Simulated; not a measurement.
# The cost of calculations on In16P15

The system is a supercell of composition In16P15 with a charge of +1 per cell. A run at the HSE06 level (31 atoms, 1×1×1 shifted k mesh) finished in 33 s, on one NVIDIA H100 GPU and 2 threads of an AMD EPYC 7R13 (Zen 3), building on an earlier run. Every run below took under a minute.

Cell: 31 atoms, edges of 10.232 Å, angles of 109.5°, 26.60 Å³ per atom. Single points with forces, computed with an electronic-structure code. Settings: a 1×1×1 shifted k mesh; no spin polarisation. Each run used one NVIDIA H100 GPU and 2 threads of an AMD EPYC 7R13 (Zen 3).

| Method | Basis | Gap (eV) | Largest force (eV/Å) | Wall time | Notes |
| --- | --- | --- | --- | --- | --- |
| LDA | PAW, 420 eV | 1.57 | 0.256 | 20 s |  |
| PBE | PAW, 550 eV | 1.68 | 0.027 | 15 s |  |
| r²SCAN | PAW, 500 eV | 1.92 | 0.157 | 18 s |  |
| HSE06 | PAW, 420 eV | – | 0.241 | 33 s | started from an earlier run; also populations and analysis of states |

No ratio to PBE is drawn for r²SCAN or HSE06, since the runs differ in settings. At one k point in this cell, the results of HSE06 may be off.

Times are wall-clock times, each measured once on a host shared with other jobs, which makes it rough. Other jobs may have used the GPU too. The program was a development build of December 2026, and later builds may differ in speed. Gaps lie between the cell's highest filled and lowest empty level on the k mesh. The 1×1×1 mesh is coarse, and a denser one would cost more. Results belong to these settings; their convergence is not shown here.
